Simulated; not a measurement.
# The cost of calculations on C2H3Cl3InN

C2H3Cl3InN has 10 atoms, and is taken here as neutral and with spin multiplicity 1. A run at the CCSD(T)/def2-SVP level (137 basis functions) took 22 s, on 4 threads of an Arm Neoverse V2, building on an earlier run. Every run below took under a minute.

Neighbour distances include: In–Cl 2.35 Å, In–N 2.32 Å, C–N 1.16 Å, C–C 1.44 Å. Single points, run with an electronic-structure code. Settings: no search from other starts; core potential; started from an earlier run. Each one ran with 4 threads of an Arm Neoverse V2.

| Method | Basis | Energy (hartree) | Correlation energy (hartree) | HOMO–LUMO gap (eV) | Dipole (D) | Wall time | Notes |
| --- | --- | --- | --- | --- | --- | --- | --- |
| PBE-D4 | def2-TZVP (272 functions) | −1703.04407 | – | 4.48 | 9.20 | 3.6 s | also forces |
| B97M-V | def2-TZVP (272 functions) | −1703.40908 | – | 5.17 | – | 15 s |  |
| r²SCAN-D4 | def2-TZVP (272 functions) | −1703.67481 | – | 5.07 | – | 6.5 s |  |
| HF | def2-TZVP (272 functions) | −1699.92705 | – | 13.78 | – | 4.2 s |  |
| LC-ωPBE | def2-TZVP (272 functions) | −1703.32329 | – | 11.96 | – | 4.0 s |  |
| PBE0-D4 | def2-TZVP (272 functions) | −1703.16135 | – | 6.82 | – | 7.0 s |  |
| MP2 | def2-TZVP (272 functions) | −1701.25739 | −1.33032 | – | – | 5.5 s | 22 frozen orbitals |
| CCSD(T) | def2-SVP (137 functions) | −1700.27712 | −0.98015 | – | – | 22 s | 22 frozen orbitals |

No ratio to PBE-D4/def2-TZVP is drawn for the higher levels, since the runs differ in settings.

The CCSD(T)/def2-SVP run was launched with `dft run in.yaml --threads 4 --pin off --events-out ev --progress --plain --max-ram 4787MiB`.

Each time is the wall time of a single run on a host shared with other jobs, which makes it rough. The program was a development build of December 2026, and later builds may differ in speed. The results hold for the settings shown, and need not be converged.
